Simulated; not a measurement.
# What PBE and CCSD(T) cost for Si2NH6Cl

Si2NH6Cl (SMILES [SiH3]N[SiH2]Cl) has 10 atoms, and is taken here as neutral and with spin multiplicity 3, which need not be its ground state. A run at the CCSD(T)/def2-SVP level (98 basis functions) finished in 1.8 min, on 1 thread of an Arm Neoverse V2. Every run below took under five minutes.

Neighbour distances: Si–Cl 2.07 Å, Si–N 1.71 to 1.73 Å, Si–H 1.48 to 1.49 Å, N–H 1.01 Å. Single points, computed with an electronic-structure code. Settings: def2-SVP (98 functions); unrestricted. Each run used 1 thread of an Arm Neoverse V2.

| Method | Energy (hartree) | Correlation energy (hartree) | Wall time | Notes |
| --- | --- | --- | --- | --- |
| BLYP | −1096.98652 | – | 22 s |  |
| PBE | −1096.46749 | – | 23 s |  |
| r²SCAN | −1096.92063 | – | 48 s |  |
| HF | −1094.79343 | – | 9.9 s |  |
| B3LYP | −1097.08412 | – | 27 s |  |
| PBE0 | −1096.56370 | – | 26 s |  |
| MP2 | −1095.27372 | −0.48029 | 8.7 s | 16 frozen orbitals |
| CCSD(T) | −1095.35570 | −0.56228 | 1.8 min | 16 frozen orbitals |

No ratio to PBE is drawn for the higher levels, because of different settings or searches for a lower state. MP2 gives 85 % of the correlation energy of CCSD(T).

The CCSD(T) run was launched with `dft run job.yaml --threads 1 --pin off --max-ram 2610MiB --events-out events.jsonl --progress --plain --runs-dir runs`.

Times are wall-clock times, each measured once on a host shared with other jobs, which makes it rough. The times of the program are those of a development build of December 2026. Unless noted, its times include a search for a lower state from other starts. The results hold for the settings shown, and need not be converged.
